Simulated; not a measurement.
# The cost of calculations on C2H4Te

C2H4Te (SMILES C1C[Te]1) has 7 atoms, and is taken here as neutral and with spin multiplicity 1. A run at the CCSD(T)/def2-TZVPP level (168 basis functions) needed 21 s, on 2 threads of an Arm Neoverse V1. Every run below took under a minute.

Neighbour distances: C–Te 2.18 Å, C–C 1.46 Å, C–H 1.08 Å. Single points, computed with an electronic-structure code. Settings: def2-TZVPP (168 functions); core potential. Hardware for each run: 2 threads of an Arm Neoverse V1.

| Method | Energy (hartree) | Correlation energy (hartree) | HOMO–LUMO gap (eV) | Wall time | Notes |
| --- | --- | --- | --- | --- | --- |
| PBE-D4 | −346.53764 | – | – | 1.7 s |  |
| r²SCAN-D4 | −346.70371 | – | – | 4.0 s |  |
| B3LYP-D4 | −346.74889 | – | – | 2.4 s |  |
| PBE0-D4 | −346.56516 | – | 4.87 | 2.6 s |  |
| ωB97M-V | −346.57332 | – | – | 8.5 s |  |
| CCSD(T) | −345.89336 | −0.82984 | – | 21 s | 6 frozen orbitals |

With matching settings and hardware, r²SCAN-D4 took about 2.3 times as long as PBE-D4, ωB97M-V about 5.0 times and CCSD(T) about 12 times.

The CCSD(T) run was launched with `dft run in.yaml --threads 2 --pin off --events-out ev --progress --plain --max-ram 4352MiB`.

Each time is the wall time of a single run on a shared host, where other jobs can slow it. The times of the program are those of a development build of December 2026. Unless noted, its times include a search for a lower state from other starts. Results belong to these settings; their convergence is not shown here.
